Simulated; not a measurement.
C2H8GaSi at 2 levels of theory: results, times and hardware

C2H8GaSi has 12 atoms, and is taken here as neutral and with spin multiplicity 2. A run at the r²SCAN-D4/def2-SVP level (118 basis functions) finished in 5.4 s, on 2 threads of an Intel Xeon Platinum 8488C (Sapphire Rapids).

Neighbour distances: Ga–Si 2.67 Å, C–C 1.33 Å, Si–H 1.47 to 1.48 Å, C–H 1.08 Å. No bond of normal length joins C2H4, GaSiH3 and H, which come within 1.92 Å. Single points, run with an electronic-structure code. Settings: unrestricted. Hardware for each run: 2 threads of an Intel Xeon Platinum 8488C (Sapphire Rapids).

Method     Basis                     Energy (hartree)  Wall time  Notes
r²SCAN-D4  def2-SVP (118 functions)  −2294.76559       5.4 s      no search from other starts
HF         STO-3G (45 functions)     −2265.91657       9.0 s

No ratio is drawn from the two times, since the runs differ in settings. ⟨S²⟩ of the unrestricted determinant reaches 2.07, against 0.75 for a pure spin state.

The r²SCAN-D4/def2-SVP run was launched with:
    dft run input.yaml --threads 2 --pin off --max-ram 4350MiB --events-out events.jsonl --progress --plain --runs-dir runs

Each time is the wall time of a single run on a shared host, where other jobs can slow it. The program was a development build of December 2026, and later builds may differ in speed. Unless noted, its times include a search for a lower state from other starts. The results hold for the settings shown, and need not be converged.
